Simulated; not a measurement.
Gd2CCl2: results and run times by method

The system is a crystal of composition Gd2CCl2. A relaxation of cell and atoms at the r²SCAN level (5 atoms, 9×9×4 k mesh) needed 70 s, on 8 threads of an Arm Neoverse V2. Every run below took under five minutes.

Starting cell: 5 atoms, space group P-3m1, edges of 3.776, 3.776 and 9.491 Å, angles of 90°, 90° and 120°, 23.44 Å³ per atom. Relaxations of cell and atoms, computed with an electronic-structure code. Further output: populations and fields on a grid. Settings: a 9×9×4 k mesh; spin-polarised.

Method  Basis        Relaxed volume (Å³/atom)  Gap (eV)  Net moment (μB)  Wall time  Hardware
PBE     PAW, 420 eV  25.08                     0.59      14.00            51 s       8 threads, Intel Xeon 6975P-C (Granite Rapids)
PBEsol  PAW, 420 eV  23.08                     0.43      14.00            53 s       8 threads, Arm Neoverse V1
r²SCAN  PAW, 500 eV  23.37                     0.73      14.00            70 s       8 threads, Arm Neoverse V2

No ratio to PBE is drawn for r²SCAN, since the runs differ in hardware and settings.

The r²SCAN run was launched with:
    dft run input.yaml --threads 8 --pin off --max-ram 14336MiB --backend cpu --events-out ev --progress --plain --runs-dir out

Each time is the wall time of a single run on a shared host, where other jobs can slow it. The program was a development build of December 2026, and later builds may differ in speed. Gaps are read on the k mesh, which can miss the band edges. Some runs may not have reached the lowest state. The results hold for the settings shown, and need not be converged.
